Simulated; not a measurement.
# WHO at 10 levels of theory: results, times and hardware

WHO has 3 atoms, and is taken here as neutral and with spin multiplicity 8, which need not be its ground state. A run at the CCSDT(Q)/def2-SVP level (51 basis functions) took 80 s, on 1 thread of an Arm Neoverse V2.

Neighbour distances: W–O 1.92 Å, O–H 0.96 Å. Single points, run with an electronic-structure code. Settings: unrestricted; core potential.

| Method | Basis | Energy (hartree) | Correlation energy (hartree) | Wall time | Hardware | Notes |
| --- | --- | --- | --- | --- | --- | --- |
| PBE | def2-SVP (51 functions) | −142.47101 | – | 9.5 s | 1 thread, Arm Neoverse V2 |  |
| r²SCAN | def2-SVP (51 functions) | −142.53292 | – | 17 s | 1 thread, Arm Neoverse V2 |  |
| HF | def2-SVP (51 functions) | −141.58568 | – | 1.2 s | 1 thread, Arm Neoverse V2 |  |
| B3LYP | def2-SVP (51 functions) | −142.53327 | – | 13 s | 1 thread, Arm Neoverse V2 |  |
| PBE0 | def2-SVP (51 functions) | −142.43892 | – | 5.5 s | 1 thread, Arm Neoverse V2 |  |
| ωB97M-V | def2-SVP (51 functions) | −142.39854 | – | 21 s | 1 thread, Arm Neoverse V2 |  |
| B2PLYP | def2-SVP (51 functions) | −142.24145 | – | 5.5 s | 1 thread, Arm Neoverse V2 | 5 frozen orbitals |
| RPA@PBE | def2-SVP (51 functions) | −141.95005 | −0.38663 | 13 s | 1 thread, Arm Neoverse V2 | 5 frozen orbitals |
| CCSD(T) | def2-SVP (51 functions) | −141.82120 | −0.23552 | 18 s | 1 thread, Arm Neoverse V2 | 5 frozen orbitals |
| CCSD(T) | def2-TZVPP (101 functions) | −142.01374 | −0.31200 | 17 s | 1 × NVIDIA H100 + 2 threads, AMD EPYC 7R13 (Zen 3) | 5 frozen orbitals |
| CCSDT(Q) | def2-SVP (51 functions) | −141.82192 | −0.23624 | 80 s | 1 thread, Arm Neoverse V2 | 5 frozen orbitals |

No ratio to PBE/def2-SVP is drawn for the higher levels, because of different hardware or settings or searches for a lower state. CCSDT(Q)/def2-SVP lies 0.72 millihartree below CCSD(T)/def2-SVP.

The CCSDT(Q)/def2-SVP run was launched with `dft run in.yaml --threads 1 --pin off --events-out ev --progress --plain --max-ram 2393MiB`.

Times are wall-clock times, each measured once on a shared host, where other jobs can slow it. Other jobs may have used the GPU too. The program was a development build of December 2026, and later builds may differ in speed. Unless noted, its times include a search for a lower state from other starts. The results hold for the settings shown, and need not be converged.
